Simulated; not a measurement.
# How long does r²SCAN take for Ga16BiAs15?

The system is a periodic cell of composition Ga16BiAs15. A relaxation of cell and atoms at the r²SCAN level (64 atoms, 2×2×2 k mesh) took 34 min, on 8 threads of an Arm Neoverse N1.

Starting cell: 64 atoms, space group Cmm2, edges of 11.418 Å, angles of 90°, 23.26 Å³ per atom. Relaxation of cell and atoms, computed with an electronic-structure code. Further output: fields on a grid. Settings: plane waves to 500 eV with PAW; a 2×2×2 k mesh; no spin polarisation. r²SCAN took 34 min on 8 threads of an Arm Neoverse N1. Result: relaxed volume 23.24 Å³/atom, gap 0.61 eV.

Starting cell: 64 atoms, space group P2, edges of 11.497, 11.497 and 11.653 Å, angles of 90°, 24.07 Å³ per atom. Relaxation of the atoms and part of the cell, run with an electronic-structure code. Further output: fields on a grid. Settings: plane waves to 420 eV with PAW; a 2×2×2 k mesh; no spin polarisation. PBE took 18 min on 8 threads of an Arm Neoverse V2. Result: relaxed volume 24.08 Å³/atom, gap 0.05 eV.

The r²SCAN run was launched with `dft run input.yaml --threads 8 --pin off --max-ram 16384MiB --backend cpu --events-out ev --progress --plain --runs-dir out`.

Times are wall-clock times, each measured once on a shared host, where other jobs can slow it. The times of the program are those of a development build of December 2026. Gaps are read on the k mesh, which can miss the band edges. The results hold for the settings shown, and need not be converged.
